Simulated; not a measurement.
# Timings for C5H7F3O: HF and r²SCAN

C5H7F3O (SMILES CC1(OC(F)(F)F)CC1) has 16 atoms, and is taken here as neutral and with spin multiplicity 1. A run at the r²SCAN-D4/def2-SVP level (161 basis functions) needed 2.3 s, on 4 threads of an Arm Neoverse V1. Every run below took under ten seconds.

Neighbour distances: C–F 1.33 to 1.35 Å, C–O 1.31 to 1.44 Å, C–C 1.50 to 1.51 Å, C–H 1.08 to 1.09 Å. Single points, computed with an electronic-structure code. Hardware for each run: 4 threads of an Arm Neoverse V1.

| Method | Basis | Energy (hartree) | Wall time | Notes |
| --- | --- | --- | --- | --- |
| r²SCAN-D4 | def2-SVP (161 functions) | −568.78183 | 2.3 s | no search from other starts |
| HF | STO-3G (52 functions) | −559.05348 | 0.24 s |  |

No cost ratio is given, since the runs differ in settings.

The r²SCAN-D4/def2-SVP run was launched with `dft run input.yaml --threads 4 --pin off --max-ram 7830MiB --events-out events.jsonl --progress --plain --runs-dir runs`.

Each time is the wall time of a single run on a shared host, where other jobs can slow it. The times of the program are those of a development build of December 2026. Unless noted, its times include a search for a lower state from other starts. Results belong to these settings; their convergence is not shown here.
